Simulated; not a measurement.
# How long does CCSD(T) take for C3H5F3O?

C3H5F3O has 12 atoms, and is taken here with a charge of +1 and with spin multiplicity 2. A run at the CCSD(T)/def2-TZVPP level (287 basis functions) took 66 s, on one NVIDIA H100 GPU and 2 threads of an AMD EPYC 7R13 (Zen 3). Every run below took under five minutes.

Neighbour distances include: C–F 1.38 to 1.39 Å, C–O 1.37 Å, C–C 1.51 to 1.52 Å, O–H 0.97 Å. Single points, computed with an electronic-structure code. Settings: unrestricted. Each one ran with one NVIDIA H100 GPU and 2 threads of an AMD EPYC 7R13 (Zen 3).

| Method | Basis | Energy (hartree) | Correlation energy (hartree) | Wall time | Notes |
| --- | --- | --- | --- | --- | --- |
| PBE-D4 | def2-TZVPP (287 functions) | −491.38227 | – | 14 s |  |
| r²SCAN-D4 | def2-TZVPP (287 functions) | −491.65442 | – | 15 s |  |
| B3LYP-D4 | def2-TZVPP (287 functions) | −491.87827 | – | 13 s |  |
| PBE0-D4 | def2-TZVPP (287 functions) | −491.36723 | – | 9.5 s |  |
| ωB97M-V | def2-TZVPP (287 functions) | −491.71154 | – | 15 s |  |
| B2PLYP | def2-TZVPP (287 functions) | −491.53436 | – | 9.0 s | 7 frozen orbitals |
| MP2 | def2-QZVPP (549 functions) | −491.05778 | −1.54480 | 22 s | 7 frozen orbitals |
| CCSD(T) | def2-TZVPP (287 functions) | −491.01583 | −1.52429 | 66 s | 7 frozen orbitals |

No ratio to PBE-D4/def2-TZVPP is drawn for the higher levels, because of different settings or searches for a lower state. The T1 diagnostic reaches 0.067, so coupled cluster is less dependable here than usual.

The CCSD(T)/def2-TZVPP run was launched with `dft run in.yaml --threads 2 --pin off --events-out ev --progress --plain --max-ram 32768MiB --backend cuda --devices 0, --max-vram 18GiB`.

Each time is the wall time of a single run on a host shared with other jobs, which makes it rough. Other jobs may have used the GPU too. The times of the program are those of a development build of December 2026. Unless noted, its times include a search for a lower state from other starts. The results hold for the settings shown, and need not be converged.
